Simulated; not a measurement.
# The cost of calculations on Hf7SnO16

The system is a periodic cell of composition Hf7SnO16. A relaxation of cell and atoms at the r²SCAN level (24 atoms, 4×6×6 k mesh) needed 2.0 min, on 8 threads of an Intel Xeon Platinum 8375C (Ice Lake). Every run below took under five minutes.

Starting cell: 24 atoms, space group P4/mmm, edges of 10.064, 5.032 and 5.032 Å, angles of 90°, 10.62 Å³ per atom. Relaxations of cell and atoms, computed with an electronic-structure code. Settings: no spin polarisation.

| Method | Basis | k mesh | Relaxed volume (Å³/atom) | Gap (eV) | Wall time | Hardware | Notes |
| --- | --- | --- | --- | --- | --- | --- | --- |
| PBE | PAW (an earlier set), 420 eV | 2×4×4 | 11.07 | 1.26 | 13 s | 8 threads, AMD EPYC 9R45 (Zen 5) |  |
| PBEsol | PAW (an earlier set), 420 eV | 4×6×6 | 10.74 | 1.25 | 64 s | 8 threads, AMD EPYC 9R45 (Zen 5) | also fields on a grid |
| r²SCAN | PAW (an earlier set), 500 eV | 4×6×6 | 10.80 | 1.93 | 2.0 min | 8 threads, Intel Xeon Platinum 8375C (Ice Lake) |  |

No ratio to PBE is drawn for r²SCAN, since the runs differ in hardware and settings.

The r²SCAN run was launched with `dft run input.yaml --threads 8 --pin off --max-ram 24576MiB --backend cpu --events-out ev --progress --plain --runs-dir out`.

Each time is the wall time of a single run on a shared host, where other jobs can slow it. The program was a development build of December 2026, and later builds may differ in speed. Gaps are read on the k mesh, which can miss the band edges. The results hold for the settings shown, and need not be converged.
